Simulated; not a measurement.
# How long does r²SCAN take for C3FO?

C3FO (SMILES [C+]#CC(=O)F) has 5 atoms, and is taken here with a charge of +1 and with spin multiplicity 1. A run at the r²SCAN-D4/def2-SVP level (70 basis functions) needed 1.1 s, on 2 threads of an Arm Neoverse V2. Every run below took under ten seconds.

Neighbour distances: C–F 1.27 Å, C–O 1.15 Å, C–C 1.17 to 1.58 Å. Single points, run with an electronic-structure code. Hardware for each run: 2 threads of an Arm Neoverse V2.

| Method | Basis | Energy (hartree) | Wall time | Notes |
| --- | --- | --- | --- | --- |
| r²SCAN-D4 | def2-SVP (70 functions) | −288.32638 | 1.1 s | no search from other starts |
| HF | STO-3G (25 functions) | −283.40490 | 0.16 s |  |

No cost ratio is given, since the runs differ in settings.

The r²SCAN-D4/def2-SVP run was launched with `dft run input.yaml --threads 2 --pin off --max-ram 4350MiB --events-out events.jsonl --progress --plain --runs-dir runs`.

Times are wall-clock times, each measured once on a shared host, where other jobs can slow it. The times of the program are those of a development build of December 2026. Unless noted, its times include a search for a lower state from other starts. Results belong to these settings; their convergence is not shown here.
